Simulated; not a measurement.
# C2H5BrOSi: results and run times by method

C2H5BrOSi (SMILES CC1(Br)O[SiH2]1) has 10 atoms, and is taken here as neutral and with spin multiplicity 3, which need not be its ground state. A run at the B2PLYP/cc-pVTZ level (237 basis functions) finished in 32 s, on 4 threads of an AMD EPYC 9R14 (Zen 4). Every run below took under a minute.

Neighbour distances include: C–Br 1.96 Å, Si–O 1.68 Å, Si–C 1.81 Å, C–O 1.43 Å. Single point, computed with an electronic-structure code. Settings: def2-TZVPD (259 functions); unrestricted. revPBE-D3(BJ) took 11 s on 4 threads of an AMD EPYC 9R14 (Zen 4). Result: energy −3017.69681 hartree.

Another geometry was used too. Neighbour distances include: C–Br 2.08 Å, Si–O 1.86 Å, Si–C 1.59 Å, C–O 1.07 Å. No bond of normal length joins C2H4BrOSi and H, which come within 1.45 Å. The geometry need not be a minimum. Single point with forces, run with an electronic-structure code. Settings: cc-pVTZ (237 functions); unrestricted. B2PLYP (17 frozen orbitals) took 32 s on 4 threads of an AMD EPYC 9R14 (Zen 4). Result: energy −3017.10412 hartree.

The B2PLYP/cc-pVTZ run was launched with `dft run in.yaml --threads 4 --pin off --events-out ev --progress --plain --max-ram 10444MiB`.

Each time is the wall time of a single run on a shared host, where other jobs can slow it. The program was a development build of December 2026, and later builds may differ in speed. Unless noted, its times include a search for a lower state from other starts. The results hold for the settings shown, and need not be converged.
